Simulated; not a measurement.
Timings for CF2O: PBE, CCSD(T) and more

CF2O has 4 atoms, and is taken here with a charge of +1 and with spin multiplicity 2. A run at the CCSD(T)/def2-TZVPP level (124 basis functions) needed 9.0 s, on 4 threads of an Intel Xeon Platinum 8488C (Sapphire Rapids). Every run below took under ten seconds.

Neighbour distances: C–F 1.31 Å, C–O 1.17 Å. Single points, computed with an electronic-structure code. Settings: unrestricted. Each run used 4 threads of an Intel Xeon Platinum 8488C (Sapphire Rapids).

Method      Basis                       Energy (hartree)  Correlation energy (hartree)  Wall time  Notes
PBE-D4      def2-TZVPP (124 functions)  −312.37652        –                             1.9 s
r²SCAN-D4   def2-TZVPP (124 functions)  −312.53949        –                             1.4 s
B3LYP-D4    def2-TZVPP (124 functions)  −312.66548        –                             1.1 s
PBE0-D4     def2-TZVPP (124 functions)  −312.35904        –                             1.0 s
ωB97M-V     def2-TZVPP (124 functions)  −312.59326        –                             5.5 s
B2PLYP      def2-TZVPP (124 functions)  −312.48278        –                             1.9 s      4 frozen orbitals
MP2         def2-QZVPP (228 functions)  −312.20100        −0.87853                      8.5 s      4 frozen orbitals
RPA@r²SCAN  6-31++G** (72 functions)    −311.99977        −0.88589                      1.7 s      4 frozen orbitals
CCSD(T)     def2-TZVPP (124 functions)  −312.15861        −0.85007                      9.0 s      4 frozen orbitals

No ratio to PBE-D4/def2-TZVPP is drawn for the higher levels, because of different settings or searches for a lower state.

The CCSD(T)/def2-TZVPP run was launched with:
    dft run in.yaml --threads 4 --pin off --events-out ev --progress --plain --max-ram 10444MiB

Times are wall-clock times, each measured once on a host shared with other jobs, which makes it rough. The program was a development build of December 2026, and later builds may differ in speed. Unless noted, its times include a search for a lower state from other starts. Results belong to these settings; their convergence is not shown here.
